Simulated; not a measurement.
The cost of calculations on BPNH2F3

BPNH2F3 (SMILES FPNB(F)F) has 8 atoms, and is taken here as neutral and with spin multiplicity 3, which need not be its ground state. A run at the PBE0/def2-TZVPD level (255 basis functions) needed 22 s, on 1 thread of an Intel Xeon 6975P-C (Granite Rapids).

Neighbour distances include: P–F 1.63 Å, P–N 1.71 Å, B–F 1.32 Å, B–N 1.42 Å. Single point, computed with an electronic-structure code. Settings: def2-TZVPD (255 functions); unrestricted. PBE0 took 22 s on 1 thread of an Intel Xeon 6975P-C (Granite Rapids). Result: energy −721.39049 hartree.

Another geometry was used too. Neighbour distances include: P–F 1.64 Å, P–N 1.72 Å, B–F 1.32 Å, B–N 1.40 Å. Single point, run with an electronic-structure code. Settings: def2-SVP (98 functions); unrestricted; no search from other starts. r²SCAN-D4 took 3.3 s on 1 thread of an Intel Xeon 6975P-C (Granite Rapids). Result: energy −721.10163 hartree.

The PBE0/def2-TZVPD run was launched with:
    dft run input.yaml --threads 1 --pin off --max-ram 2610MiB --events-out events.jsonl --progress --plain --runs-dir runs

Times are wall-clock times, each measured once on a shared host, where other jobs can slow it. The times of the program are those of a development build of December 2026. Unless noted, its times include a search for a lower state from other starts. The results hold for the settings shown, and need not be converged.
